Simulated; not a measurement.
How long does HSE06 take for B27As26H?

The system is a supercell of composition B27As26H with a charge of +1 per cell. A run at the HSE06 level (54 atoms, 1×1×1 shifted k mesh) needed 93 s, on one NVIDIA H100 GPU and 2 threads of an AMD EPYC 7R13 (Zen 3), building on an earlier run. Every run below took under five minutes.

Cell: 54 atoms, edges of 10.202 Å, angles of 60°, 13.90 Å³ per atom. Single points with forces, run with an electronic-structure code. Settings: spin-polarised; total moment held. Hardware for each run: one NVIDIA H100 GPU and 2 threads of an AMD EPYC 7R13 (Zen 3).

Method  Basis                         k mesh         Gap (eV)  Largest force (eV/Å)  Net moment (μB)  Wall time  Notes
PBE     PAW (an earlier set), 420 eV  2×2×2 shifted  0.04      0.043                 1.00             27 s       started from an earlier run; also populations, field gradients and analysis of states
r²SCAN  PAW (an earlier set), 500 eV  2×2×2 shifted  0.37      0.090                 1.00             20 s
HSE06   PAW (an earlier set), 420 eV  1×1×1 shifted  –         0.226                 –                93 s       started from an earlier run; also populations, field gradients and analysis of states

No ratio to PBE is drawn for r²SCAN or HSE06, since the runs differ in settings. At one k point in this cell, the results of HSE06 may be off.

Each time is the wall time of a single run on a host shared with other jobs, which makes it rough. Other jobs may have used the GPU too. The times of the program are those of a development build of December 2026. With spin, its times can include a search for a lower state. Gaps lie between the cell's highest filled and lowest empty level on the k mesh. The 1×1×1 mesh is coarse, and a denser one would cost more. Results belong to these settings; their convergence is not shown here.
